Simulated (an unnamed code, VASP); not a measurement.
# Timings for SrTiTe3: PBEsol and r²SCAN

The system is a crystal of composition SrTiTe3. A relaxation of cell and atoms at the r²SCAN+rVV10 level (5 atoms, 4×4×4 k mesh) took 93 s in the unnamed code, on 2 threads of an Arm Neoverse V1.

Starting cell: 5 atoms, space group R3m, edges of 5.374 Å, angles of 88.7°, 31.02 Å³ per atom. Relaxation of cell and atoms, computed with the unnamed code. Settings: plane waves to 500 eV with PAW; a 4×4×4 k mesh; no spin polarisation. r²SCAN+rVV10 took 93 s on 2 threads of an Arm Neoverse V1. Result: relaxed volume 31.83 Å³/atom, no gap.

Another cell: 10 atoms, space group P1, edges of 5.446, 10.659 and 5.389 Å, angles of 89.6°, 90.1° and 89.2°, 31.28 Å³ per atom. Single point with forces, stress and fields on a grid, run with VASP 6.6.1. Settings: plane waves to 500 eV with PAW (Sr_sv, Te, Ti_sv); a 4×2×4 k mesh; no spin polarisation; PBEsol. Result: no gap, pressure 0.1 GPa, largest force 0.014 eV/Å.

The r²SCAN+rVV10 run was launched with `dft run input.yaml --threads 2 --pin off --max-ram 2211MiB --backend cpu --events-out ev --progress --plain --runs-dir out`.

Times are wall-clock times, each measured once on a host shared with other jobs, which makes it rough. The unnamed code was a development build of December 2026, and later builds may differ in speed. The results hold for the settings shown, and need not be converged.
